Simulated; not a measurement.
# Si3H7OCl: results and run times by method

Si3H7OCl (SMILES [SiH3]O[SiH]([SiH3])Cl) has 12 atoms, and is taken here as neutral and with spin multiplicity 3, which need not be its ground state. A run at the RPA@HF/6-31G level (75 basis functions) needed 16 s, on 4 threads of an AMD EPYC 7B13 (Zen 3). Every run below took under a minute.

Neighbour distances: Si–Cl 2.06 Å, Si–Si 2.34 Å, Si–O 1.63 to 1.64 Å, Si–H 1.48 to 1.49 Å. Single point, computed with an electronic-structure code. Settings: 6-31G (75 functions); restricted open-shell; scalar-relativistic. RPA@HF (21 frozen orbitals) took 16 s on 4 threads of an AMD EPYC 7B13 (Zen 3). Result: energy −1408.13449 hartree, correlation energy −0.38545 hartree.

Another geometry was used too. Neighbour distances: Si–Cl 2.03 Å, Si–Si 2.30 Å, Si–O 1.62 Å, Si–H 1.46 to 1.47 Å. Single point, run with an electronic-structure code. Settings: def2-SVP (121 functions); unrestricted; no search from other starts. r²SCAN-D4 took 5.4 s on 2 threads of an Intel Xeon. Result: energy −1407.39091 hartree.

The RPA@HF/6-31G run was launched with `dft run in.yaml --threads 4 --pin off --events-out ev --progress --plain --max-ram 10444MiB`.

Each time is the wall time of a single run on a shared host, where other jobs can slow it. The times of the program are those of a development build of December 2026. Unless noted, its times include a search for a lower state from other starts. The results hold for the settings shown, and need not be converged.
